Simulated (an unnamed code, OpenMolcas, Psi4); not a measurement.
# How long does CCSD take for CClF2NSi?

CClF2NSi has 6 atoms, and is taken here with a charge of +1 and with spin multiplicity 2. A run at the CCSD/cc-pVDZ level (92 basis functions) finished in 2.1 min in Psi4, on 1 thread of an Intel Xeon 6975P-C (Granite Rapids).

Neighbour distances: Si–Cl 2.00 Å, Si–F 1.57 Å, Si–C 1.83 Å, C–N 1.15 Å. Single points, run with the unnamed code. Settings: cc-pVDZ (92 functions); unrestricted. Each run used 1 thread of an Arm Neoverse V1.

| Method | Energy (hartree) | Correlation energy (hartree) | Notes |
| --- | --- | --- | --- |
| PBE | −1041.31301 | – |  |
| revPBE | −1041.70600 | – |  |
| r²SCAN | −1041.75327 | – |  |
| HF | −1039.36177 | – |  |
| B3LYP | −1041.96085 | – |  |
| HSE06 | −1041.33547 | – |  |
| PBE0 | −1041.36031 | – |  |
| PBE-QIDH | −1041.04345 | – | 14 frozen orbitals |
| MP2 | −1040.16958 | −0.80782 | 14 frozen orbitals |
| RPA@PBE | −1040.59487 | −1.34027 | 14 frozen orbitals |

No ratio to PBE is drawn for the higher levels, because of searches for a lower state.

The geometry is the same as above. Single points, run with Psi4 1.11. Settings: cc-pVDZ (92 functions); unrestricted. Hardware for each run: 1 thread of an Intel Xeon 6975P-C (Granite Rapids).

| Method | Energy (hartree) | Correlation energy (hartree) | Wall time | Notes |
| --- | --- | --- | --- | --- |
| PBE | −1041.31301 | – | 92 s | also forces |
| r²SCAN | −1041.74923 | – | 2.5 min | also forces |
| HF | −1039.34843 | – | 39 s | also forces |
| B3LYP | −1041.95597 | – | 81 s | also forces |
| B2PLYP | −1041.43467 | – | 28 s | 14 frozen orbitals; density fitting for correlation |
| MP2 | −1040.18523 | −0.83679 | 26 s | 14 frozen orbitals |
| MP3 | −1040.19541 | −0.84698 | 27 s | 14 frozen orbitals |
| CCSD | −1040.21727 | −0.86884 | 2.1 min | 14 frozen orbitals |

With matching settings and hardware, B3LYP took about 0.53 times as long as r²SCAN. A ratio under one can come from fewer iterations or a quieter host. No ratio to r²SCAN is drawn for the other higher levels, since the runs differ in settings. MP2 gives 96 % of the correlation energy of CCSD. The T1 diagnostic reaches 0.049, so coupled cluster is less dependable here than usual.

The geometry is the same as above. Single points, computed with OpenMolcas 26.06. Settings: cc-pVDZ (92 functions); unrestricted. Each one ran with 1 thread of an AMD EPYC 7R43 (Zen 3).

| Method | Energy (hartree) |
| --- | --- |
| revPBE | −1041.70275 |
| r²SCAN | −1041.75329 |
| HF | −1039.34843 |
| PBE0 | −1041.36031 |

The CCSD run was launched with `psi4 --qcschema job.json -n 1 --memory 1600MB`.

Each time is the wall time of a single run on a shared host, where other jobs can slow it. The unnamed code was a development build of December 2026. Results belong to these settings; their convergence is not shown here.
